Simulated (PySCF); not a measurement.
# How long does PBE0 take for BeH5F3?

BeH5F3 has 9 atoms, and is taken here as neutral and with spin multiplicity 1. An NMR calculation at the PBE0/pcSseg-2 level (199 basis functions) finished in 12 s in PySCF, on 1 thread of an Arm Neoverse V2. Every run below took under a minute.

Neighbour distances: Be–F 1.44 Å, F–H 0.94 to 0.95 Å, Be–H 1.33 Å. No bond of normal length joins its 5 pieces, which come within 0.78 Å. TDDFT calculation with polarisability, run with PySCF 2.14.0 (with in-house routines). Settings: def2-SVPD (121 functions); density fitting. CAM-B3LYP (6 singlets and 2 triplets) took 8.0 s on 1 thread of an Arm Neoverse V2. Result: lowest singlet excitation 7.12 eV, HOMO–LUMO gap 10.69 eV.

The geometry is the same as above. NMR calculation with field gradients, computed with PySCF 2.14.0 (with in-house routines). Settings: pcSseg-2 (199 functions); density fitting. PBE0 took 12 s on 1 thread of an Arm Neoverse V2. Result: mean H shielding 24.19 ppm, HOMO–LUMO gap 8.63 eV.

Times are wall-clock times, each measured once on a host shared with other jobs, which makes it rough. Results belong to these settings; their convergence is not shown here.
